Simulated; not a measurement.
# MoSi17N24 at 2 levels of theory: results, times and hardware

The system is a supercell of composition MoSi17N24 with a charge of +1 per cell. A run at the HSE06 level (42 atoms, 1×1×1 shifted k mesh) needed 81 s, on 7 threads of an Arm Neoverse V2. Every run below took under five minutes.

Cell: 42 atoms, edges of 7.625, 7.625 and 8.731 Å, angles of 90°, 90° and 120°, 10.47 Å³ per atom. Single points with forces, populations and analysis of states, computed with an electronic-structure code. Settings: a 1×1×1 shifted k mesh; spin-polarised; symmetry off. Hardware for each run: 7 threads of an Arm Neoverse V2.
- r²SCAN (plane waves to 500 eV with PAW): 27 s; gap 1.09 eV, largest force 0.429 eV/Å, net moment 1.00 μB
- HSE06 (plane waves to 420 eV with PAW): 81 s; gap 2.29 eV, largest force 0.308 eV/Å, net moment 1.00 μB

No ratio is drawn from the two times, since the runs differ in settings.

The HSE06 run was launched with `dft run in.yaml --threads 7 --pin off --max-ram 26600MiB --runs-dir r --events-out ev --progress --plain`.

Each time is the wall time of a single run on a shared host, where other jobs can slow it. The times of the program are those of a development build of December 2026. With spin, its times can include a search for a lower state. Gaps lie between the cell's highest filled and lowest empty level on the k mesh. The 1×1×1 mesh is coarse, and a denser one would cost more. The results hold for the settings shown, and need not be converged.
